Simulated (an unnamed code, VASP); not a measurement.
# NaSnS2 at 2 levels of theory: results, times and hardware

The system is a crystal of composition NaSnS2. A relaxation of cell and atoms at the r²SCAN level (4 atoms, 12×12×6 k mesh) needed 51 s in the unnamed code, on 2 threads of an Arm Neoverse V2.

Starting cell: 4 atoms, space group P-3m1, edges of 3.851, 3.851 and 6.915 Å, angles of 90°, 90° and 120°, 22.21 Å³ per atom. Relaxation of cell and atoms, run with the unnamed code. Settings: plane waves to 500 eV with PAW; a 12×12×6 k mesh; no spin polarisation. r²SCAN took 51 s on 2 threads of an Arm Neoverse V2. Result: relaxed volume 22.17 Å³/atom, no gap.

Another cell: 4 atoms, space group P-3m1, edges of 4.082, 4.082 and 6.428 Å, angles of 90°, 90° and 120°, 23.18 Å³ per atom. Single point with forces and stress, run with VASP 6.6.1. Settings: plane waves to 520 eV with PAW (Na_pv, S, Sn_d); a 12×12×8 k mesh; no spin polarisation; PBE. Result: no gap, pressure −1.9 GPa, largest force 0.622 eV/Å.

The forces show that the atoms are well away from equilibrium. A busy host probably lengthened the run of PBE.

The r²SCAN run was launched with `dft run input.yaml --threads 2 --pin off --max-ram 5120MiB --backend cpu --events-out ev --progress --plain --runs-dir out`.

Each time is the wall time of a single run on a shared host, where other jobs can slow it. The unnamed code was a development build of December 2026, and later builds may differ in speed. Results belong to these settings; their convergence is not shown here.
